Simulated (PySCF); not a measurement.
# ReN2H2F2: results and run times by method

ReN2H2F2 has 7 atoms, and is taken here with a charge of −1 and with spin multiplicity 1. A run at the B3LYP level (98 basis functions) took 4.2 s in PySCF, on 2 threads of an Arm Neoverse V2, building on an earlier run.

Neighbour distances: Re–F 1.96 Å, Re–N 1.74 to 1.77 Å, N–H 1.02 Å. Single points with forces, computed with PySCF 2.14.0. Settings: Re def2-SVP with ECP60, N def2-SVP, H def2-SVP, F def2-SVP (98 functions); density fitting; started from an earlier run. Each one ran with 2 threads of an Arm Neoverse V2.

| Method | Energy (hartree) | HOMO–LUMO gap (eV) | Wall time |
| --- | --- | --- | --- |
| PBE | −388.31049 | 1.71 | 4.5 s |
| M06-L | −388.56668 | 2.02 | 6.7 s |
| TPSS | −388.60743 | 1.93 | 7.0 s |
| B3LYP | −388.58482 | 3.62 | 4.2 s |

No ratio to PBE is drawn for M06-L, TPSS or B3LYP, because of a start from an earlier run. The highest filled level lies above zero in at least one run, where the extra charge is then held only by the finite basis.

The B3LYP run was launched with `OMP_NUM_THREADS=2 python run.py`.

Each time is the wall time of a single run on a shared host, where other jobs can slow it. Results belong to these settings; their convergence is not shown here.
